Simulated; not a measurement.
BaAu2Ge2 at 2 levels of theory: results, times and hardware

The system is a crystal of composition BaAu2Ge2. A relaxation of cell and atoms at the r²SCAN level (5 atoms, 12×12×12 k mesh) needed 6.0 min, on 1 thread of an Arm Neoverse V2.

Starting cell: 5 atoms, space group I4/mmm, edges of 6.230 Å, angles of 136.1°, 136.1° and 63.8°, 22.95 Å³ per atom. Relaxations of cell and atoms, run with an electronic-structure code. Settings: a 12×12×12 k mesh; no spin polarisation. Hardware for each run: 1 thread of an Arm Neoverse V2.

Method  Basis        Relaxed volume (Å³/atom)  Gap (eV)  Wall time
PBE     PAW, 420 eV  23.52                     none      3.2 min
r²SCAN  PAW, 500 eV  22.87                     none      6.0 min

No ratio is drawn from the two times, since the runs differ in settings.

The r²SCAN run was launched with:
    dft run input.yaml --threads 1 --pin off --max-ram 2560MiB --backend cpu --events-out ev --progress --plain --runs-dir out

Times are wall-clock times, each measured once on a shared host, where other jobs can slow it. The times of the program are those of a development build of December 2026. The results hold for the settings shown, and need not be converged.
